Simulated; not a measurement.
# How long does PBE0 take for C48H46?

C48H46 has 94 atoms, and is taken here with a charge of −1 and with spin multiplicity 2. A run at the PBE0-D4/def2-TZVP level (1764 basis functions) finished in 43 s, on one NVIDIA H100 GPU and 11 threads of an AMD EPYC 7R13 (Zen 3).

Neighbour distances: C–C 1.53 to 1.59 Å, C–H 1.11 to 1.12 Å. Single points, computed with an electronic-structure code. Settings: def2-TZVP (1764 functions); unrestricted; no search from other starts; density fitting. Each one ran with one NVIDIA H100 GPU and 11 threads of an AMD EPYC 7R13 (Zen 3).

| Method | Energy (hartree) | Wall time | Notes |
| --- | --- | --- | --- |
| LDA | −1840.69728 | 29 s | started from an earlier run |
| PBE-D4 | −1855.31584 | 29 s | started from an earlier run |
| PBE0-D4 | −1855.58418 | 43 s |  |

No ratio to PBE-D4 is drawn for PBE0-D4, since the runs differ in settings. The highest filled level lies above zero in at least one run, where the extra charge is then held only by the finite basis.

The PBE0-D4 run was launched with `dft run in.yaml --threads 11 --pin off --events-out ev --progress --plain --max-ram 174080MiB --backend cuda --devices 0, --max-vram 75GiB`.

Times are wall-clock times, each measured once on a host shared with other jobs, which makes it rough. The program was a development build of December 2026, and later builds may differ in speed. Results belong to these settings; their convergence is not shown here.
